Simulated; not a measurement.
# How long does r²SCAN take for Si2H3Cl2?

Si2H3Cl2 has 7 atoms, and is taken here with a charge of +1 and with spin multiplicity 1. A run at the r²SCAN-D4/def2-SVP level (87 basis functions) took 1.5 s, on 1 thread of an Intel Xeon 6975P-C (Granite Rapids). Every run below took under ten seconds.

Neighbour distances: Si–Cl 2.00 Å, Si–Si 2.31 Å, Cl–H 1.27 Å, Si–H 1.47 to 1.49 Å. No bond of normal length joins HCl and Si2H2Cl, which come within 3.05 Å. Single points, computed with an electronic-structure code. Each one ran with 1 thread of an Intel Xeon 6975P-C (Granite Rapids).

| Method | Basis | Energy (hartree) | HOMO–LUMO gap (eV) | Wall time | Notes |
| --- | --- | --- | --- | --- | --- |
| r²SCAN-D4 | def2-SVP (87 functions) | −1500.26584 | 0.72 | 1.5 s | no search from other starts |
| HF | STO-3G (39 functions) | −1481.86844 | – | 0.20 s |  |

No ratio is drawn from the two times, since the runs differ in settings.

The r²SCAN-D4/def2-SVP run was launched with `dft run input.yaml --threads 1 --pin off --max-ram 2610MiB --events-out events.jsonl --progress --plain --runs-dir runs`.

Each time is the wall time of a single run on a host shared with other jobs, which makes it rough. The program was a development build of December 2026, and later builds may differ in speed. Unless noted, its times include a search for a lower state from other starts. The results hold for the settings shown, and need not be converged.
